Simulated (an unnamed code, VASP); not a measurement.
# Na2CO3: results and run times by method

The system is a crystal of composition Na2CO3. A relaxation of cell and atoms at the r²SCAN+rVV10 level (6 atoms, 10×10×10 k mesh) took 3.8 h in VASP, with 1 MPI rank on an Intel Xeon (Emerald Rapids).

Starting cell: 6 atoms, space group Imm2, edges of 5.533 Å, angles of 151.3°, 62.3° and 126°, 10.88 Å³ per atom. Relaxation of cell and atoms, computed with VASP 6.6.1. Settings: plane waves to 660 eV with PAW (C, Na_pv, O); a 10×10×10 k mesh; no spin polarisation. r²SCAN+rVV10 took 3.8 h with 1 MPI rank on an Intel Xeon (Emerald Rapids). Result: relaxed volume 10.66 Å³/atom, gap 3.73 eV.

The time of r²SCAN+rVV10 includes a first relaxation with PBE, which took 49 min.

Starting cell: 6 atoms, space group Imm2, edges of 5.444 Å, angles of 146.1°, 60.4° and 131.6°, 11.11 Å³ per atom. Relaxation of cell and atoms, run with the unnamed code. Further output: fields on a grid. Settings: plane waves to 420 eV with PAW; an 8×8×8 k mesh; no spin polarisation. PBEsol result: relaxed volume 10.88 Å³/atom, gap 3.14 eV.

Each step of the r²SCAN+rVV10 run was launched with `mpirun -np 1 vasp_std > vasp.out`.

Each time is the wall time of a single run on a shared host, where other jobs can slow it. Gaps are read on the k mesh, which can miss the band edges. The results hold for the settings shown, and need not be converged.
